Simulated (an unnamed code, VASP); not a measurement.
# ZrHgS3 at 2 levels of theory: results, times and hardware

The system is a crystal of composition ZrHgS3. A relaxation of cell and atoms at the r²SCAN+rVV10 level (10 atoms, 6×6×4 k mesh) took 1.8 min in the unnamed code, on 4 threads of an Arm Neoverse V2.

Starting cell: 10 atoms, space group Cmcm, edges of 7.094, 7.094 and 7.984 Å, angles of 90°, 90° and 150.5°, 19.77 Å³ per atom. Relaxation of cell and atoms, computed with the unnamed code. Further output: fields on a grid. Settings: plane waves to 500 eV with PAW; a 6×6×4 k mesh; no spin polarisation. r²SCAN+rVV10 took 1.8 min on 4 threads of an Arm Neoverse V2. Result: relaxed volume 20.21 Å³/atom, gap 0.26 eV.

The cell is the same as at the start above. Single point with forces and stress, run with VASP 6.6.1. Settings: plane waves to 500 eV with PAW (Hg, S, Zr_sv); a 6×6×2 k mesh; no spin polarisation; PBEsol. Result: no gap, pressure 0.3 GPa, largest force 0.078 eV/Å.

The r²SCAN+rVV10 run was launched with `dft run input.yaml --threads 4 --pin off --max-ram 4608MiB --backend cpu --events-out ev --progress --plain --runs-dir out`.

Each time is the wall time of a single run on a host shared with other jobs, which makes it rough. The times of the unnamed code are those of a development build of December 2026. Gaps are read on the k mesh, which can miss the band edges. Results belong to these settings; their convergence is not shown here.
